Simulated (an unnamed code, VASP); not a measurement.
# LiCaH3: results and run times by method

The system is a crystal of composition LiCaH3. A relaxation of cell and atoms at the r²SCAN+rVV10 level (10 atoms, 6×6×6 k mesh) finished in 2.1 h in VASP, with 1 MPI rank on an Intel Xeon (Emerald Rapids).

Starting cell: 10 atoms, space group R-3, edges of 5.634 Å, angles of 57°, 11.78 Å³ per atom. Relaxation of cell and atoms, computed with VASP 6.6.1. Settings: plane waves to 830 eV with PAW (Ca_sv, H, Li_sv); a 6×6×6 k mesh; no spin polarisation. r²SCAN+rVV10 took 2.1 h with 1 MPI rank on an Intel Xeon (Emerald Rapids). Result: relaxed volume 12.12 Å³/atom, gap 3.61 eV.

The time of r²SCAN+rVV10 includes a first relaxation with PBE, which took 19 min.

Starting cell: 10 atoms, space group R-3, edges of 5.481 Å, angles of 53°, 9.74 Å³ per atom. Relaxation of cell and atoms, run with the unnamed code. Settings: plane waves to 420 eV with PAW; a 6×6×6 k mesh; no spin polarisation; PBEsol. Result: relaxed volume 11.78 Å³/atom, gap 2.95 eV.

Each step of the r²SCAN+rVV10 run was launched with `mpirun -np 1 vasp_std > vasp.out`.

Each time is the wall time of a single run on a shared host, where other jobs can slow it. Gaps are read on the k mesh, which can miss the band edges. Results belong to these settings; their convergence is not shown here.
